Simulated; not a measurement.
# The cost of calculations on GaAlO3

The system is a crystal of composition GaAlO3. A run at the HSE06 level (10 atoms, 6×6×4 k mesh) needed 2.4 min, on 4 threads of an AMD EPYC 9R45 (Zen 5). Every run below took under five minutes.

Cell: 10 atoms, space group Cm, edges of 6.209, 6.209 and 5.710 Å, angles of 103.4°, 103.4° and 27.7°, 9.94 Å³ per atom. Single points with forces, stress and bands on a path, run with an electronic-structure code. Settings: no spin polarisation. Hardware for each run: 4 threads of an AMD EPYC 9R45 (Zen 5).
- PBE (plane waves to 420 eV with PAW; 8×8×6 mesh): 5.2 s; gap 3.29 eV, pressure 7.5 GPa, largest force 0.249 eV/Å
- r²SCAN (plane waves to 500 eV with PAW; 8×8×6 mesh): 11 s; gap 3.98 eV, pressure 0.0 GPa, largest force 0.004 eV/Å
- HSE06 (plane waves to 420 eV with PAW; 6×6×4 mesh; also fields on a grid): 2.4 min; gap 5.12 eV, pressure −0.2 GPa, largest force 0.058 eV/Å
- PBE0 (plane waves to 420 eV with PAW; 6×6×4 mesh; also fields on a grid): 2.4 min; gap 5.86 eV, pressure −0.3 GPa, largest force 0.057 eV/Å

No ratio to PBE is drawn for r²SCAN, HSE06 or PBE0, since the runs differ in settings.

Starting cell: 10 atoms, space group Cm, edges of 6.292, 6.292 and 5.770 Å, angles of 103.4°, 103.4° and 27.7°, 10.31 Å³ per atom. Relaxation of cell and atoms, run with an electronic-structure code. Settings: plane waves to 500 eV with PAW; an 8×8×4 k mesh; no spin polarisation. r²SCAN took 36 s on 4 threads of an AMD EPYC 9R45 (Zen 5). Result: relaxed volume 9.94 Å³/atom, gap 3.98 eV.

The HSE06 run was launched with `dft run input.yaml --threads 4 --pin off --max-ram 6451MiB --backend cpu --events-out ev --progress --plain --runs-dir out`.

Times are wall-clock times, each measured once on a host shared with other jobs, which makes it rough. The program was a development build of December 2026, and later builds may differ in speed. Gaps are read on the k mesh, which can miss the band edges. Results belong to these settings; their convergence is not shown here.
